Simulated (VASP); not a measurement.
# Pd3Cd: results and run times by method

The system is a crystal of composition Pd3Cd. A run at the r²SCAN level (8 atoms, 6×6×6 k mesh) took 22 min in VASP, with 1 MPI rank on an Intel Xeon (Emerald Rapids).

Cell: 8 atoms, space group Cmmm, edges of 6.276, 6.942 and 6.942 Å, angles of 86.6°, 116.9° and 63.1°, 28.37 Å³ per atom. Single point with forces and stress, run with VASP 6.6.1. Settings: plane waves to 520 eV with PAW (Cd, Pd); a 6×6×6 k mesh; no spin polarisation. r²SCAN took 22 min with 1 MPI rank on an Intel Xeon (Emerald Rapids). Result: no gap, pressure −17.1 GPa.

The time of r²SCAN includes a first step with PBE, which took 6.4 min.

Another cell: 8 atoms, space group Cmmm, edges of 6.221, 6.881 and 6.881 Å, angles of 86.6°, 116.9° and 63.1°, 27.64 Å³ per atom. Single point with forces and stress, computed with VASP 6.6.1. Settings: plane waves to 520 eV with PAW (Cd, Pd); a 4×3×3 k mesh; no spin polarisation. PBE took 3.0 min with 1 MPI rank on an Intel Xeon Platinum 8559C (Emerald Rapids). Result: no gap, pressure −15.7 GPa.

Each step of the r²SCAN run was launched with `mpirun -np 1 vasp_std > vasp.out`.

Times are wall-clock times, each measured once on a host shared with other jobs, which makes it rough. The results hold for the settings shown, and need not be converged.
